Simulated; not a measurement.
How long does HSE06 take for BSi11HO24?

The system is a supercell of composition BSi11HO24 with a charge of −1 per cell. A run at the HSE06 level (37 atoms, 1×1×1 shifted k mesh) took 34 s, on 8 threads of an Intel Xeon Platinum 8559C (Emerald Rapids), building on an earlier run. Every run below took under a minute.

Cell: 37 atoms, edges of 7.454, 7.454 and 10.042 Å, angles of 70.3°, 70.3° and 71.4°, 13.00 Å³ per atom. Single points with forces, run with an electronic-structure code. Settings: a 1×1×1 shifted k mesh; spin-polarised; total moment held. Each one ran with 8 threads of an Intel Xeon Platinum 8559C (Emerald Rapids).

Method  Basis                         Gap (eV)  Largest force (eV/Å)  Net moment (μB)  Wall time  Notes
PBE     PAW (an earlier set), 550 eV  3.32      0.036                 1.00             5.2 s
r²SCAN  PAW (an earlier set), 500 eV  3.95      0.298                 1.00             7.5 s
HSE06   PAW (an earlier set), 420 eV  5.15      0.353                 1.00             34 s       started from an earlier run; also populations, field gradients and analysis of states

No ratio to PBE is drawn for r²SCAN or HSE06, since the runs differ in settings.

The HSE06 run was launched with:
    dft run input.yaml --threads 8 --pin off --max-ram 19783MiB --backend cpu --events-out ev --progress --plain --runs-dir out

Times are wall-clock times, each measured once on a host shared with other jobs, which makes it rough. The times of the program are those of a development build of December 2026. With spin, its times can include a search for a lower state. Gaps lie between the cell's highest filled and lowest empty level on the k mesh. The 1×1×1 mesh is coarse, and a denser one would cost more. Results belong to these settings; their convergence is not shown here.
